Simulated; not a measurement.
What PBE and CCSDT(Q) cost for AlO2

AlO2 has 3 atoms, and is taken here as neutral and with spin multiplicity 2. A run at the CCSDT(Q)/cc-pVTZ level (94 basis functions) took 48 s, on one NVIDIA H100 GPU and 2 threads of an AMD EPYC 7R13 (Zen 3).

Neighbour distances: Al–O 1.73 Å, O–O 1.29 Å. Single points, run with an electronic-structure code. Settings: unrestricted.

Method    Basis                       Energy (hartree)  Correlation energy (hartree)  Dipole (D)  Wall time  Hardware                                            Notes
PBE       cc-pVTZ (94 functions)      −392.54735        –                             –           2.4 s      1 × NVIDIA H100 + 2 threads, AMD EPYC 7R13 (Zen 3)
r²SCAN    cc-pVTZ (94 functions)      −392.72687        –                             1.81        2.9 s      1 × NVIDIA H100 + 2 threads, AMD EPYC 7R13 (Zen 3)  also forces
HF        cc-pVTZ (94 functions)      −391.60820        –                             –           2.6 s      1 thread, AMD EPYC 7R13 (Zen 3)
B3LYP     cc-pVTZ (94 functions)      −392.84953        –                             –           2.8 s      1 × NVIDIA H100 + 2 threads, AMD EPYC 7R13 (Zen 3)
r²SCAN0   cc-pVTZ (94 functions)      −392.69256        –                             –           4.5 s      1 × NVIDIA H100 + 2 threads, AMD EPYC 7R13 (Zen 3)
ωB97M-V   cc-pVTZ (94 functions)      −392.77905        –                             2.33        2.2 s      1 × NVIDIA H100 + 2 threads, AMD EPYC 7R13 (Zen 3)  also forces
B2PLYP    cc-pVTZ (94 functions)      −392.61836        –                             –           2.6 s      1 × NVIDIA H100 + 2 threads, AMD EPYC 7R13 (Zen 3)  7 frozen orbitals
RPA@PBE   cc-pVTZ (94 functions)      −392.35817        −0.80087                      –           4.6 s      1 × NVIDIA H100 + 2 threads, AMD EPYC 7R13 (Zen 3)  7 frozen orbitals
CCSD(T)   cc-pVTZ (94 functions)      −392.13369        −0.52549                      –           6.0 s      1 × NVIDIA H100 + 2 threads, AMD EPYC 7R13 (Zen 3)  7 frozen orbitals; also forces
CCSD(T)   def2-QZVPP (184 functions)  −392.18824        −0.56195                      –           24 s       4 threads, Arm Neoverse V2                          7 frozen orbitals
CCSDT(Q)  cc-pVTZ (94 functions)      −392.13596        −0.52775                      –           48 s       1 × NVIDIA H100 + 2 threads, AMD EPYC 7R13 (Zen 3)  7 frozen orbitals

No ratio to PBE/cc-pVTZ is drawn for the higher levels, because of different hardware or settings or searches for a lower state. CCSDT(Q)/cc-pVTZ lies 2.27 millihartree below CCSD(T)/cc-pVTZ.

Another geometry was used too. Neighbour distances: Al–O 1.73 Å, O–O 1.30 Å. The geometry need not be a minimum. Single points, computed with an electronic-structure code. Each one ran with 1 thread of an Arm Neoverse V1.

Method  Basis                   Energy (hartree)  Correlation energy (hartree)  Wall time  Notes
PBE     cc-pVDZ (46 functions)  −392.48764        –                             6.5 s      unrestricted
MP2     6-31G* (49 functions)   −391.89206        −0.37431                      2.7 s      7 frozen orbitals; restricted open-shell

No cost ratio is given, since the runs differ in settings.

The CCSDT(Q)/cc-pVTZ run was launched with:
    dft run in.yaml --threads 2 --pin off --events-out ev --progress --plain --max-ram 23808MiB --backend cuda --devices 0, --max-vram 18GiB

Times are wall-clock times, each measured once on a host shared with other jobs, which makes it rough. Other jobs may have used the GPU too. The program was a development build of December 2026, and later builds may differ in speed. Unless noted, its times include a search for a lower state from other starts. The results hold for the settings shown, and need not be converged.
